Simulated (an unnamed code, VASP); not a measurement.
# Ba3Sr13O16 at 2 levels of theory: results, times and hardware

The system is a periodic cell of composition Ba3Sr13O16. A run at the HSE06 level (64 atoms, 1×1×1 k mesh) needed 5.4 min in the unnamed code, on 7 threads of an Arm Neoverse V2.

Cell: 64 atoms, space group P1, edges of 10.351 Å, angles of 90°, 17.33 Å³ per atom. Single point with forces, populations and analysis of states, computed with the unnamed code. Settings: plane waves to 420 eV with PAW; a 1×1×1 k mesh; no spin polarisation. HSE06 took 5.4 min on 7 threads of an Arm Neoverse V2. Result: gap 3.84 eV, largest force 0.112 eV/Å.

The cell is the same as above. Single point with forces and stress, computed with VASP 6.6.1. Settings: plane waves to 600 eV with PAW (Ba_sv, O, Sr_sv); a 1×1×1 shifted k mesh; no spin polarisation; PBEsol with 1 MPI rank on an Intel Xeon. Result: gap 4.46 eV, pressure 0.9 GPa, largest force 0.099 eV/Å.

Each time is the wall time of a single run on a shared host, where other jobs can slow it. The unnamed code was a development build of December 2026, and later builds may differ in speed. Gaps are read on the k mesh, which can miss the band edges. Results belong to these settings; their convergence is not shown here.
